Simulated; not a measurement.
# Hf3Ge at 2 levels of theory: results, times and hardware

The system is a crystal of composition Hf3Ge. A run at the r²SCAN level (4 atoms, 10×10×6 k mesh) needed 23 s, on 1 thread of an Intel Xeon 6975P-C (Granite Rapids). Every run below took under a minute.

Cell: 4 atoms, space group P4/mmm, edges of 3.550, 3.550 and 6.426 Å, angles of 90°, 20.25 Å³ per atom. Single points with forces and stress, computed with an electronic-structure code. Settings: a 10×10×6 k mesh; no spin polarisation. Hardware for each run: 1 thread of an Intel Xeon 6975P-C (Granite Rapids).
- PBE (plane waves to 420 eV with PAW; also bands on a path, DOS, Bader charges and populations): 46 s; no gap, pressure 0.0 GPa, largest force 0.001 eV/Å
- r²SCAN (plane waves to 500 eV with PAW): 23 s; no gap, pressure −1.6 GPa, largest force 0.044 eV/Å

No ratio is drawn from the two times, since the runs differ in settings.

The r²SCAN run was launched with `dft run input.yaml --threads 1 --pin off --max-ram 2560MiB --backend cpu --events-out ev --progress --plain --runs-dir out`.

Times are wall-clock times, each measured once on a host shared with other jobs, which makes it rough. The program was a development build of December 2026, and later builds may differ in speed. The results hold for the settings shown, and need not be converged.
